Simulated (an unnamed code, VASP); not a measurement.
# BeI2 at 4 levels of theory: results, times and hardware

The system is a crystal of composition BeI2. A run at the HSE06 level (3 atoms, 4×4×4 k mesh) took 9.4 s in the unnamed code, on 4 threads of an Arm Neoverse V2.

Cell: 3 atoms, space group Fm-3m, edges of 5.096 Å, angles of 60°, 31.20 Å³ per atom. Single points with forces and stress, run with the unnamed code. Settings: no spin polarisation.

| Method | Basis | k mesh | Gap (eV) | Pressure (GPa) | Wall time | Hardware | Notes |
| --- | --- | --- | --- | --- | --- | --- | --- |
| PBE | PAW, 420 eV | 6×6×6 | none | −0.3 | 2.1 s | 2 threads, Arm Neoverse V2 | also bands on a path |
| r²SCAN | PAW, 500 eV | 6×6×6 | none | 0.0 | 3.5 s | 2 threads, Arm Neoverse V2 | also bands on a path |
| HSE06 | PAW, 420 eV | 4×4×4 | none | −0.9 | 9.4 s | 4 threads, Arm Neoverse V2 |  |

No ratio to PBE is drawn for r²SCAN or HSE06, since the runs differ in hardware or settings.

The cell is the same as above. Single points, computed with VASP 6.6.1. Settings: no spin polarisation.

| Method | Basis | k mesh | Gap (eV) | Pressure (GPa) | Hardware | Notes |
| --- | --- | --- | --- | --- | --- | --- |
| PBEsol | PAW (Be, I), 520 eV | 4×4×4 | none | −2.1 | 1 MPI rank, Intel Xeon Platinum 8488C (Sapphire Rapids) | also fields on a grid |
| r²SCAN | PAW (Be, I), 660 eV | 10×10×10 | none | 0.1 | 1 MPI rank, AMD EPYC 7R13 (Zen 3) |  |
| HSE06 | PAW (Be, I), 520 eV | 4×4×4 | none | −1.0 | 1 MPI rank, Intel Xeon Platinum 8488C (Sapphire Rapids) | also fields on a grid |

Starting cell: 3 atoms, space group Fm-3m, edges of 5.081 Å, angles of 60°, 30.92 Å³ per atom. Relaxation of cell and atoms, computed with the unnamed code. Settings: plane waves to 500 eV with PAW; a 6×6×6 k mesh; no spin polarisation. r²SCAN took 8.4 s on 2 threads of an Arm Neoverse V2. Result: relaxed volume 31.20 Å³/atom, no gap.

The HSE06 (unnamed code) run was launched with `dft run input.yaml --threads 4 --pin off --max-ram 3686MiB --backend cpu --events-out ev --progress --plain --runs-dir out`.

Times are wall-clock times, each measured once on a shared host, where other jobs can slow it. The unnamed code was a development build of December 2026, and later builds may differ in speed. The results hold for the settings shown, and need not be converged.
